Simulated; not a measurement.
# The cost of calculations on CH6AlGaO

CH6AlGaO (SMILES [OH][GaH][CH2][AlH2]) has 10 atoms, and is taken here as neutral and with spin multiplicity 1. A run at the CCSD(T)/def2-TZVPP level (236 basis functions) finished in 3.2 min, on 4 threads of an Arm Neoverse N1. Every run below took under five minutes.

Neighbour distances include: Ga–O 1.79 Å, Ga–C 1.96 Å, Al–C 1.94 Å, Ga–H 1.56 Å. Single points, run with an electronic-structure code. Each run used 4 threads of an Arm Neoverse N1.

| Method | Basis | Energy (hartree) | Correlation energy (hartree) | HOMO–LUMO gap (eV) | Dipole (D) | Wall time | Notes |
| --- | --- | --- | --- | --- | --- | --- | --- |
| PBE-D4 | def2-TZVPP (236 functions) | −2283.72918 | – | 4.25 | 2.00 | 4.5 s | also forces |
| r²SCAN-D4 | def2-TZVPP (236 functions) | −2284.19788 | – | 4.79 | 2.10 | 8.0 s | also forces |
| PBE0-D4 | def2-TZVPP (236 functions) | −2283.79988 | – | 6.21 | – | 5.0 s |  |
| ωB97M-V | def2-TZVPP (236 functions) | −2284.12138 | – | 9.97 | 2.16 | 19 s | also forces |
| ωB97X-V | def2-TZVPP (236 functions) | −2284.04356 | – | 10.37 | – | 13 s |  |
| B2PLYP | def2-TZVPP (236 functions) | −2283.72733 | – | – | – | 8.5 s | 16 frozen orbitals |
| MP2 | def2-QZVPP (453 functions) | −2282.53994 | −1.01985 | – | – | 32 s | 16 frozen orbitals |
| CCSD(T) | def2-TZVPP (236 functions) | −2282.25738 | −0.79073 | – | – | 3.2 min | 16 frozen orbitals |

At the same numerical settings on the same kind of machine, r²SCAN-D4/def2-TZVPP took about 1.8 times as long as PBE-D4/def2-TZVPP, and ωB97M-V/def2-TZVPP about 4.1 times. No ratio to PBE-D4/def2-TZVPP is drawn for the other higher levels, since the runs differ in settings.

The CCSD(T)/def2-TZVPP run was launched with `dft run in.yaml --threads 4 --pin off --events-out ev --progress --plain --max-ram 10444MiB`.

Times are wall-clock times, each measured once on a host shared with other jobs, which makes it rough. The program was a development build of December 2026, and later builds may differ in speed. Unless noted, its times include a search for a lower state from other starts. The results hold for the settings shown, and need not be converged.
